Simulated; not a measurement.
# CH5AlSSi at 2 levels of theory: results, times and hardware

CH5AlSSi has 9 atoms, and is taken here as neutral and with spin multiplicity 1. A run at the r²SCAN-D4/def2-SVP level (93 basis functions) finished in 6.0 s, on 2 threads of an Intel Xeon at 2.5 GHz (Skylake/Cascade Lake). Every run below took under ten seconds.

Neighbour distances include: Si–S 2.05 Å, Al–S 2.43 Å, Al–Si 2.75 Å, Si–C 1.87 Å. Single points, computed with an electronic-structure code. Hardware for each run: 2 threads of an Intel Xeon at 2.5 GHz (Skylake/Cascade Lake).

| Method | Basis | Energy (hartree) | Wall time | Notes |
| --- | --- | --- | --- | --- |
| r²SCAN-D4 | def2-SVP (93 functions) | −970.82126 | 6.0 s | no search from other starts |
| HF | STO-3G (37 functions) | −958.09214 | 1.3 s |  |

No cost ratio is given, since the runs differ in settings.

The r²SCAN-D4/def2-SVP run was launched with `dft run input.yaml --threads 2 --pin off --max-ram 4350MiB --events-out events.jsonl --progress --plain --runs-dir runs`.

Times are wall-clock times, each measured once on a host shared with other jobs, which makes it rough. The times of the program are those of a development build of December 2026. Unless noted, its times include a search for a lower state from other starts. Results belong to these settings; their convergence is not shown here.
